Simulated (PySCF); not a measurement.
# C5H10O2S at 2 levels of theory: results, times and hardware

C5H10O2S (SMILES C=CC(C)S(C)(=O)=O) has 18 atoms, and is taken here as neutral and with spin multiplicity 1. An NMR calculation at the PBE0/pcSseg-1 level (193 basis functions) finished in 42 s in PySCF, on 1 thread of an Arm Neoverse V1. Every run below took under a minute.

Neighbour distances: S–O 1.44 Å, C–S 1.82 to 1.85 Å, C–C 1.32 to 1.52 Å, C–H 1.08 to 1.09 Å. NMR calculations with field gradients, computed with PySCF 2.14.0 (with in-house routines). Settings: density fitting. Each run used 1 thread of an Arm Neoverse V1.

| Method | Basis | Mean C shielding (ppm) | Mean H shielding (ppm) | HOMO–LUMO gap (eV) | Wall time | Notes |
| --- | --- | --- | --- | --- | --- | --- |
| B97-D | pcseg-1 (166 functions) | 114.0 | 28.71 | 5.01 | 39 s |  |
| PBE0 | pcSseg-1 (193 functions) | 106.7 | 28.39 | 7.15 | 42 s | also fields on a grid |

No cost ratio is given, since the runs differ in settings.

Times are wall-clock times, each measured once on a host shared with other jobs, which makes it rough. Results belong to these settings; their convergence is not shown here.
